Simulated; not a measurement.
# BiP: results and run times by method

The system is a crystal of composition BiP. A run at the r²SCAN level (2 atoms, 10×10×10 k mesh) needed 4.3 s, on 2 threads of an Arm Neoverse V1. Every run below took under ten seconds.

Cell: 2 atoms, space group Pm-3m, edges of 3.592 Å, angles of 90°, 23.18 Å³ per atom. Single points with forces and stress, run with an electronic-structure code. Settings: no spin polarisation. Hardware for each run: 2 threads of an Arm Neoverse V1.
- PBE (plane waves to 420 eV with PAW; 6×6×6 mesh): 1.2 s; no gap, pressure 0.0 GPa
- r²SCAN (plane waves to 500 eV with PAW; 10×10×10 mesh): 4.3 s; no gap, pressure −1.2 GPa

No cost ratio is given, since the runs differ in settings.

The r²SCAN run was launched with `dft run input.yaml --threads 2 --pin off --max-ram 2662MiB --backend cpu --events-out ev --progress --plain --runs-dir out`.

Each time is the wall time of a single run on a host shared with other jobs, which makes it rough. The times of the program are those of a development build of December 2026. The results hold for the settings shown, and need not be converged.
